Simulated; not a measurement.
# Ga6P6H18: results and run times by method

Ga6P6H18 has 30 atoms, and is taken here as neutral and with spin multiplicity 1. A run at the PBE0-D4/def2-TZVP level (618 basis functions) needed 7.0 s, on one NVIDIA H100 GPU and 2 threads of an AMD EPYC 7R13 (Zen 3), building on an earlier run. Every run below took under ten seconds.

Neighbour distances: Ga–P 2.35 to 2.42 Å, Ga–H 1.57 to 1.59 Å, P–H 1.43 Å. Single points, computed with an electronic-structure code. Settings: def2-TZVP (618 functions); no search from other starts; density fitting; started from an earlier run. Each one ran with one NVIDIA H100 GPU and 2 threads of an AMD EPYC 7R13 (Zen 3).
- PBE-D4 (also forces): 8.5 s; energy −13605.70057 hartree, HOMO–LUMO gap 3.90 eV, dipole 6.79 D
- r²SCAN-D4 (also forces): 9.0 s; energy −13608.18143 hartree, HOMO–LUMO gap 4.30 eV, dipole 7.11 D
- PBE0-D4: 7.0 s; energy −13606.13593 hartree, HOMO–LUMO gap 5.71 eV

No ratio to PBE-D4 is drawn for r²SCAN-D4 or PBE0-D4, because of different settings or a start from an earlier run.

The PBE0-D4 run was launched with `dft run in.yaml --threads 2 --pin off --events-out ev --progress --plain --max-ram 32768MiB --backend cuda --devices 0, --max-vram 18GiB`.

Times are wall-clock times, each measured once on a host shared with other jobs, which makes it rough. Other jobs may have used the GPU too. The program was a development build of December 2026, and later builds may differ in speed. The results hold for the settings shown, and need not be converged.
